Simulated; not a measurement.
# How long does HSE06 take for Ga16As16NH3?

The system is a slab of composition Ga16As16NH3. A run at the HSE06-D3(BJ) level (36 atoms, 2×2×1 k mesh) took 38 s, on one NVIDIA H100 GPU and 5 threads of an AMD EPYC 7R13 (Zen 3). Every run below took under a minute.

Cell: 36 atoms, edges of 7.995, 11.306 and 21.496 Å, angles of 90°. Single points, run with an electronic-structure code. Settings: a 2×2×1 k mesh; no spin polarisation. Each run used one NVIDIA H100 GPU and 5 threads of an AMD EPYC 7R13 (Zen 3).

| Method | Basis | Gap (eV) | Largest force (eV/Å) | Wall time | Notes |
| --- | --- | --- | --- | --- | --- |
| PBE-D3(BJ) | PAW, 420 eV | 0.54 | 1.456 | 7.7 s | also forces |
| PBEsol | PAW, 420 eV | 0.52 | 1.534 | 5.6 s | also forces |
| r²SCAN+rVV10 | PAW, 500 eV | 0.73 | 1.674 | 14 s | also forces |
| HSE06-D3(BJ) | PAW, 420 eV | 1.14 | – | 38 s |  |

No ratio to PBE-D3(BJ) is drawn for r²SCAN+rVV10 or HSE06-D3(BJ), since the runs differ in settings. The gap is 0.60 eV wider with HSE06-D3(BJ) than with PBE-D3(BJ). The forces show that the atoms are well away from equilibrium.

Times are wall-clock times, each measured once on a host shared with other jobs, which makes it rough. Other jobs may have used the GPU too. The program was a development build of December 2026, and later builds may differ in speed. Gaps lie between the cell's highest filled and lowest empty level on the k mesh. Results belong to these settings; their convergence is not shown here.
